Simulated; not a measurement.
# Timings for C5H3ClOSe: r²SCAN, CCSD(T) and more

C5H3ClOSe (SMILES O=c1cc[se]c(Cl)c1) has 11 atoms, and is taken here as neutral and with spin multiplicity 1. A run at the CCSD(T)/def2-SVP level (149 basis functions) took 51 s, on 4 threads of an Arm Neoverse V1. Every run below took under a minute.

Neighbour distances include: C–Se 1.88 to 1.89 Å, C–Cl 1.74 Å, C–O 1.22 Å, C–C 1.35 to 1.48 Å. Single points, run with an electronic-structure code. Each one ran with 4 threads of an Arm Neoverse V1.

| Method | Basis | Energy (hartree) | Correlation energy (hartree) | Wall time | Notes |
| --- | --- | --- | --- | --- | --- |
| MP2 | def2-TZVPP (318 functions) | −3126.82433 | −1.46428 | 15 s | 20 frozen orbitals |
| CCSD(T) | def2-SVP (149 functions) | −3125.86829 | −1.27238 | 51 s | 20 frozen orbitals |

No ratio is drawn from the two times, since the runs differ in settings.

Another geometry was used too. Neighbour distances include: C–Se 1.87 Å, C–Cl 1.72 Å, C–O 1.22 Å, C–C 1.34 to 1.46 Å. Single point, run with an electronic-structure code. Settings: def2-SVP (149 functions); no search from other starts. r²SCAN-D4 took 2.4 s on 4 threads of an Arm Neoverse V1. Result: energy −3128.46869 hartree.

The CCSD(T)/def2-SVP run was launched with `dft run input.yaml --threads 4 --pin off --max-ram 7830MiB --events-out events.jsonl --progress --plain --runs-dir runs`.

Each time is the wall time of a single run on a shared host, where other jobs can slow it. The times of the program are those of a development build of December 2026. Unless noted, its times include a search for a lower state from other starts. The results hold for the settings shown, and need not be converged.
